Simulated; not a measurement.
# What HF and r²SCAN cost for C6H7BO

C6H7BO (SMILES C=CC1=C(O)BC=C1) has 15 atoms, and is taken here as neutral and with spin multiplicity 1. A run at the r²SCAN-D4/def2-SVP level (147 basis functions) finished in 6.3 s, on 2 threads of an Intel Xeon at 2.5 GHz (Skylake/Cascade Lake).

Neighbour distances include: C–O 1.35 Å, C–C 1.33 to 1.49 Å, B–C 1.56 to 1.59 Å, O–H 0.97 Å. Single points, computed with an electronic-structure code. Each one ran with 2 threads of an Intel Xeon at 2.5 GHz (Skylake/Cascade Lake).

| Method | Basis | Energy (hartree) | HOMO–LUMO gap (eV) | Wall time | Notes |
| --- | --- | --- | --- | --- | --- |
| r²SCAN-D4 | def2-SVP (147 functions) | −332.40136 | 1.30 | 6.3 s | no search from other starts |
| HF | STO-3G (47 functions) | −326.60195 | – | 0.79 s |  |

No cost ratio is given, since the runs differ in settings.

The r²SCAN-D4/def2-SVP run was launched with `dft run input.yaml --threads 2 --pin off --max-ram 5220MiB --events-out events.jsonl --progress --plain --runs-dir runs`.

Times are wall-clock times, each measured once on a shared host, where other jobs can slow it. The program was a development build of December 2026, and later builds may differ in speed. Unless noted, its times include a search for a lower state from other starts. The results hold for the settings shown, and need not be converged.
